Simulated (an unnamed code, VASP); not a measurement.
# CsLi2Cl3: results and run times by method

The system is a crystal of composition CsLi2Cl3. A relaxation of cell and atoms at the r²SCAN+rVV10 level (6 atoms, 6×6×2 k mesh) took 1.8 h in VASP, with 1 MPI rank on an AMD EPYC (Zen 5).

Starting cell: 6 atoms, space group P3m1, edges of 4.143, 4.143 and 11.400 Å, angles of 90°, 90° and 120°, 28.25 Å³ per atom. Relaxation of cell and atoms, computed with VASP 6.6.1. Settings: plane waves to 830 eV with PAW (Cl, Cs_sv, Li_sv); a 6×6×2 k mesh; no spin polarisation. r²SCAN+rVV10 took 1.8 h with 1 MPI rank on an AMD EPYC (Zen 5). Result: relaxed volume 27.78 Å³/atom, gap 4.21 eV.

The time of r²SCAN+rVV10 includes a first relaxation with PBE, which took 11 min.

Starting cell: 6 atoms, space group P3m1, edges of 4.102, 4.102 and 9.969 Å, angles of 90°, 90° and 120°, 24.21 Å³ per atom. Relaxation of cell and atoms, run with the unnamed code. Settings: plane waves to 420 eV with PAW; a 6×6×2 k mesh; no spin polarisation; PBEsol. Result: relaxed volume 28.25 Å³/atom, gap 4.01 eV.

Each step of the r²SCAN+rVV10 run was launched with `mpirun -np 1 vasp_std > vasp.out`.

Each time is the wall time of a single run on a host shared with other jobs, which makes it rough. The unnamed code was a development build of December 2026. Gaps are read on the k mesh, which can miss the band edges. The results hold for the settings shown, and need not be converged.
